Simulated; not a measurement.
# Timings for GeCl3: PBE, RPA@PBE and more

GeCl3 has 4 atoms, and is taken here with a charge of −1 and with spin multiplicity 5, which need not be its ground state. A run at the RPA@PBE/def2-TZVPD level (192 basis functions) took 4.4 s, on 4 threads of an Arm Neoverse V2, building on an earlier run.

Neighbour distances: Ge–Cl 2.33 to 2.45 Å. No bond of normal length joins GeCl2 and Cl, which come within 2.64 Å. Single points, run with an electronic-structure code. Settings: def2-TZVPD (192 functions); unrestricted; no search from other starts; started from an earlier run. Each run used 4 threads of an Arm Neoverse V2.

| Method | Energy (hartree) | Correlation energy (hartree) | Wall time | Notes |
| --- | --- | --- | --- | --- |
| PBE-D4 | −3456.78511 | – | 2.6 s |  |
| r²SCAN-D4 | −3457.55798 | – | 6.5 s |  |
| B3LYP-D4 | −3457.74834 | – | 5.5 s |  |
| PBE0-D4 | −3456.93819 | – | 5.5 s |  |
| ωB97M-V | −3457.45584 | – | 15 s |  |
| B2PLYP | −3456.88458 | – | 6.5 s | 24 frozen orbitals |
| MP2 | −3454.67790 | −0.75419 | 4.1 s | 24 frozen orbitals |
| RPA@PBE | −3455.11474 | −1.27018 | 4.4 s | 24 frozen orbitals |

No ratio to PBE-D4 is drawn for the higher levels, because of a start from an earlier run. The highest filled level lies above zero in at least one run, where the extra charge is then held only by the finite basis.

The RPA@PBE run was launched with `dft run in.yaml --threads 4 --pin off --events-out ev --progress --plain --max-ram 3916MiB`.

Each time is the wall time of a single run on a host shared with other jobs, which makes it rough. The program was a development build of December 2026, and later builds may differ in speed. The results hold for the settings shown, and need not be converged.
